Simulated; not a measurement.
# Timings for SiN2H2F2: r²SCAN, MP2 and more

SiN2H2F2 (SMILES N=N[SiH](F)F) has 7 atoms, and is taken here as neutral and with spin multiplicity 1. A run at the MP2/def2-TZVPP level (194 basis functions) needed 3.3 s, on 1 thread of an AMD EPYC 9R45 (Zen 5). Every run below took under ten seconds.

Neighbour distances include: Si–F 1.62 Å, Si–N 1.81 Å, N–N 1.26 Å, Si–H 1.48 Å. Single points, run with an electronic-structure code. Hardware for each run: 1 thread of an AMD EPYC 9R45 (Zen 5).
- PBE0 (def2-TZVPD, 215 functions; also forces): 5.1 s; energy −599.67723 hartree, HOMO–LUMO gap 4.58 eV, dipole 1.82 D
- MP2 (def2-TZVPP, 194 functions; 9 frozen orbitals): 3.3 s; energy −599.12050 hartree, correlation energy −1.01150 hartree
- CCSD(T) (def2-SVP, 84 functions; 9 frozen orbitals): 3.9 s; energy −598.43165 hartree, correlation energy −0.82971 hartree

No ratio to PBE0/def2-TZVPD is drawn for MP2/def2-TZVPP or CCSD(T)/def2-SVP, since the runs differ in settings.

Another geometry was used too. Neighbour distances include: Si–F 1.59 to 1.60 Å, Si–N 1.72 Å, N–N 1.22 Å, Si–H 1.44 Å. Single point, computed with an electronic-structure code. Settings: def2-SVP (84 functions); no search from other starts. r²SCAN-D4 took 0.91 s on 1 thread of an AMD EPYC 9R45 (Zen 5). Result: energy −599.44063 hartree.

The MP2/def2-TZVPP run was launched with `dft run input.yaml --threads 1 --pin off --max-ram 2610MiB --events-out events.jsonl --progress --plain --runs-dir runs`.

Each time is the wall time of a single run on a shared host, where other jobs can slow it. The times of the program are those of a development build of December 2026. Unless noted, its times include a search for a lower state from other starts. Results belong to these settings; their convergence is not shown here.
